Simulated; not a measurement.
# CHBrSiSn: results and run times by method

CHBrSiSn (SMILES BrC=[Si]=[Sn]) has 5 atoms, and is taken here as neutral and with spin multiplicity 3, which need not be its ground state. A run at the r²SCAN-D4/def2-SVP level (95 basis functions) needed 5.7 s, on 1 thread of an Intel Xeon Platinum 8259CL (Cascade Lake). Every run below took under a minute.

Neighbour distances: Sn–Si 2.41 Å, C–Br 1.94 Å, Si–C 1.78 Å, C–H 1.08 Å. Single points, run with an electronic-structure code. Settings: unrestricted. Hardware for each run: 1 thread of an Intel Xeon Platinum 8259CL (Cascade Lake).
- r²SCAN-D4 (def2-SVP, 95 functions; no search from other starts; core potential): 5.7 s; energy −3116.15592 hartree
- HF (STO-3G, 60 functions): 13 s; energy −8831.39595 hartree

No ratio is drawn from the two times, since the runs differ in settings. ⟨S²⟩ of the unrestricted determinant reaches 2.50, against 2.00 for a pure spin state.

The r²SCAN-D4/def2-SVP run was launched with `dft run input.yaml --threads 1 --pin off --max-ram 2610MiB --events-out events.jsonl --progress --plain --runs-dir runs`.

Each time is the wall time of a single run on a shared host, where other jobs can slow it. The times of the program are those of a development build of December 2026. Unless noted, its times include a search for a lower state from other starts. The results hold for the settings shown, and need not be converged.
